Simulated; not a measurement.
What r²SCAN and CCSD(T) cost for C2HFKNa

C2HFKNa has 6 atoms, and is taken here as neutral and with spin multiplicity 1. A run at the CCSD(T)/def2-TZVP level (164 basis functions) needed 74 s, on 2 threads of an Arm Neoverse V1. Every run below took under five minutes.

Neighbour distances include: K–Na 3.28 Å, K–F 2.35 Å, K–C 2.81 Å, Na–F 2.01 Å. Single points, run with an electronic-structure code. Each run used 2 threads of an Arm Neoverse V1.

Method   Basis                       Energy (hartree)  Correlation energy (hartree)  HOMO–LUMO gap (eV)  Dipole (D)  Wall time  Notes
PBE0     def2-TZVPD (194 functions)  −938.51965        –                             5.84                2.33        7.8 s      also forces
CCSD(T)  def2-TZVP (164 functions)   −937.83634        −0.96029                      –                   –           74 s       9 frozen orbitals

No cost ratio is given, since the runs differ in settings.

Another geometry was used too. Neighbour distances include: K–Na 3.18 Å, K–F 2.18 Å, K–C 2.64 Å, Na–F 1.88 Å. Single point, computed with an electronic-structure code. Settings: def2-SVP (86 functions); no search from other starts. r²SCAN-D4 took 2.3 s on 2 threads of an Arm Neoverse V1. Result: energy −938.46878 hartree.

The CCSD(T)/def2-TZVP run was launched with:
    dft run input.yaml --threads 2 --pin off --max-ram 4350MiB --events-out events.jsonl --progress --plain --runs-dir runs

Each time is the wall time of a single run on a shared host, where other jobs can slow it. The program was a development build of December 2026, and later builds may differ in speed. Unless noted, its times include a search for a lower state from other starts. The results hold for the settings shown, and need not be converged.
